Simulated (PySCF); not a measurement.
# Timings for C7H8N: PBE and PBE0

C7H8N (SMILES C=C[n+]1ccccc1) has 16 atoms, and is taken here with a charge of +1 and with spin multiplicity 1. An NMR calculation at the PBE0/pcSseg-1 level (176 basis functions) needed 25 s in PySCF, on 1 thread of an Arm Neoverse V2.

Neighbour distances: C–N 1.34 to 1.42 Å, C–C 1.32 to 1.39 Å, C–H 1.08 Å. NMR calculations, run with PySCF 2.14.0 (with in-house routines). Settings: density fitting. Hardware for each run: 1 thread of an Arm Neoverse V2.
- PBE (aug-cc-pVDZ, 256 functions; continuum solvent, acetone): 32 s; mean C shielding 61.6 ppm, mean H shielding 23.53 ppm, HOMO–LUMO gap 3.56 eV
- PBE0 (pcSseg-1, 176 functions; also field gradients and fields on a grid): 25 s; mean C shielding 45.5 ppm, mean H shielding 23.56 ppm, HOMO–LUMO gap 5.32 eV

No cost ratio is given, since the runs differ in settings.

Times are wall-clock times, each measured once on a host shared with other jobs, which makes it rough. Results belong to these settings; their convergence is not shown here.
